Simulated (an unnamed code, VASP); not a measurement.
# Timings for Y5Si10: r²SCAN

The system is a slab of composition Y5Si10. A relaxation of the atoms at the r²SCAN level (15 atoms, 10×6×1 k mesh) finished in 5.6 min in the unnamed code, on 4 threads of an AMD EPYC 7R43 (Zen 3).

Starting cell: 15 atoms, edges of 3.979, 7.067 and 22.160 Å, angles of 90°. Relaxation of the atoms, run with the unnamed code. Further output: fields on a grid. Settings: plane waves to 500 eV with PAW (an earlier set); a 10×6×1 k mesh; no spin polarisation. r²SCAN took 5.6 min on 4 threads of an AMD EPYC 7R43 (Zen 3). Result: no gap.

Another structure of this composition, at the start: 15 atoms, edges of 3.941, 7.000 and 22.083 Å, angles of 90°. Relaxation of the atoms, computed with VASP 6.6.1. Settings: plane waves to 450 eV with PAW (Si, Y_sv); a 10×6×1 k mesh; no spin polarisation; PBEsol. Result: no gap.

The r²SCAN run was launched with `dft run input.yaml --threads 4 --pin off --max-ram 12288MiB --backend cpu --events-out ev --progress --plain --runs-dir out`.

Times are wall-clock times, each measured once on a shared host, where other jobs can slow it. The unnamed code was a development build of December 2026, and later builds may differ in speed. The results hold for the settings shown, and need not be converged.
